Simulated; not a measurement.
Timings for W30Mn: PBE and r²SCAN

The system is a supercell of composition W30Mn. A run at the r²SCAN level (31 atoms, 2×2×2 k mesh) took 45 s, on 8 threads of an Intel Xeon 6975P-C (Granite Rapids).

Cell: 31 atoms, edges of 9.006 Å, angles of 60°, 16.66 Å³ per atom. Single points with forces, run with an electronic-structure code. Settings: spin-polarised. Hardware for each run: 8 threads of an Intel Xeon 6975P-C (Granite Rapids).

Method  Basis                         k mesh  Gap (eV)  Largest force (eV/Å)  Net moment (μB)  Wall time
PBE     PAW (an earlier set), 420 eV  4×4×4   none      0.165                 2.50             2.7 min
r²SCAN  PAW (an earlier set), 500 eV  2×2×2   none      0.301                 3.77             45 s

No ratio is drawn from the two times, since the runs differ in settings.

The r²SCAN run was launched with:
    dft run input.yaml --threads 8 --pin off --max-ram 18841MiB --backend cpu --events-out ev --progress --plain --runs-dir out

Times are wall-clock times, each measured once on a host shared with other jobs, which makes it rough. The times of the program are those of a development build of December 2026. With spin, its times can include a search for a lower state. Some runs may not have reached the lowest state. Results belong to these settings; their convergence is not shown here.
